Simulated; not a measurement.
# EuC6: results and run times by method

The system is a crystal of composition EuC6. A relaxation of cell and atoms at the r²SCAN level (14 atoms, 12×12×4 k mesh) needed 6.2 min, on 4 threads of an Arm Neoverse V1.

Starting cell: 14 atoms, space group P6_3/mmc, edges of 4.316, 4.316 and 9.577 Å, angles of 90°, 90° and 120°, 11.04 Å³ per atom. Relaxations of cell and atoms, run with an electronic-structure code. Further output: populations. Settings: spin-polarised.

| Method | Basis | k mesh | Relaxed volume (Å³/atom) | Gap (eV) | Wall time | Hardware |
| --- | --- | --- | --- | --- | --- | --- |
| PBE | PAW, 420 eV | 9×9×4 | 11.13 | none | 10 min | 1 thread, Arm Neoverse V2 |
| r²SCAN | PAW, 500 eV | 12×12×4 | 11.02 | none | 6.2 min | 4 threads, Arm Neoverse V1 |

No cost ratio is given, since the runs differ in hardware and settings.

The r²SCAN run was launched with `dft run input.yaml --threads 4 --pin off --max-ram 8192MiB --backend cpu --events-out ev --progress --plain --runs-dir out`.

Each time is the wall time of a single run on a shared host, where other jobs can slow it. The program was a development build of December 2026, and later builds may differ in speed. With spin, its times can include a search for a lower state. Some runs may not have reached the lowest state. The results hold for the settings shown, and need not be converged.
